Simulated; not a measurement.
# The cost of calculations on BNH5S

BNH5S (SMILES B=S.[NH4+]) has 8 atoms, and is taken here with a charge of +1 and with spin multiplicity 1. A run at the CCSD(T)/def2-TZVPD level (165 basis functions) took 33 s, on 1 thread of an Intel Xeon at 2.7 GHz. Every run below took under a minute.

Neighbour distances: B–S 1.59 Å, N–H 1.03 to 1.05 Å, B–H 1.14 Å. No bond of normal length joins NH4 and BHS, which come within 2.12 Å. Single points, computed with an electronic-structure code. Hardware for each run: 1 thread of an Intel Xeon at 2.7 GHz.

| Method | Basis | Energy (hartree) | Correlation energy (hartree) | Wall time | Notes |
| --- | --- | --- | --- | --- | --- |
| PBE-D4 | def2-TZVPD (165 functions) | −480.31648 | – | 2.7 s |  |
| revPBE-D3(BJ) | def2-TZVPD (165 functions) | −480.51861 | – | 2.7 s |  |
| r²SCAN-D4 | 6-31G* (59 functions) | −480.45203 | – | 2.0 s |  |
| HF | def2-TZVPD (165 functions) | −479.40154 | – | 2.5 s |  |
| B3LYP | def2-TZVPD (165 functions) | −480.62927 | – | 4.2 s |  |
| MP2 | def2-TZVPD (165 functions) | −479.88284 | −0.48130 | 3.6 s | 7 frozen orbitals |
| CCSD(T) | def2-TZVPD (165 functions) | −479.94255 | −0.54101 | 33 s | 7 frozen orbitals |

With matching settings and hardware, MP2/def2-TZVPD took about 1.4 times as long as PBE-D4/def2-TZVPD. No ratio to PBE-D4/def2-TZVPD is drawn for r²SCAN-D4/6-31G*, B3LYP/def2-TZVPD or CCSD(T)/def2-TZVPD, since the runs differ in settings. MP2/def2-TZVPD gives 89 % of the correlation energy of CCSD(T)/def2-TZVPD.

The CCSD(T)/def2-TZVPD run was launched with `dft run molecule.yaml --threads 1 --pin off --max-ram 2610MiB --events-out events.jsonl --progress --plain --runs-dir runs`.

Times are wall-clock times, each measured once on a host shared with other jobs, which makes it rough. The times of the program are those of a development build of December 2026. Unless noted, its times include a search for a lower state from other starts. Results belong to these settings; their convergence is not shown here.
